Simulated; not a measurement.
# The cost of calculations on C5H2ClNO

C5H2ClNO (SMILES N#Cc1cc(Cl)co1) has 10 atoms, and is taken here as neutral and with spin multiplicity 1. A run at the CCSD(T)/def2-SVP level (126 basis functions) needed 85 s, on 2 threads of an AMD EPYC (Zen 3).

Neighbour distances include: C–Cl 1.72 Å, C–O 1.36 to 1.37 Å, C–N 1.18 Å, C–C 1.38 to 1.43 Å. Single points, computed with an electronic-structure code. Hardware for each run: 2 threads of an AMD EPYC (Zen 3).

| Method | Basis | Energy (hartree) | Correlation energy (hartree) | Wall time | Notes |
| --- | --- | --- | --- | --- | --- |
| MP2 | def2-TZVPP (287 functions) | −780.76787 | −1.37957 | 43 s | 12 frozen orbitals |
| CCSD(T) | def2-SVP (126 functions) | −780.04945 | −1.18730 | 85 s | 12 frozen orbitals |

No ratio is drawn from the two times, since the runs differ in settings.

Another geometry was used too. Neighbour distances include: C–Cl 1.71 Å, C–O 1.33 to 1.35 Å, C–N 1.15 Å, C–C 1.37 to 1.41 Å. Single point, run with an electronic-structure code. Settings: def2-SVP (126 functions); no search from other starts. r²SCAN-D4 took 9.3 s on 2 threads of an AMD EPYC (Zen 3). Result: energy −781.26957 hartree, HOMO–LUMO gap 4.20 eV.

The CCSD(T)/def2-SVP run was launched with `dft run input.yaml --threads 2 --pin off --max-ram 5220MiB --events-out events.jsonl --progress --plain --runs-dir runs`.

Each time is the wall time of a single run on a host shared with other jobs, which makes it rough. The times of the program are those of a development build of December 2026. Unless noted, its times include a search for a lower state from other starts. Results belong to these settings; their convergence is not shown here.
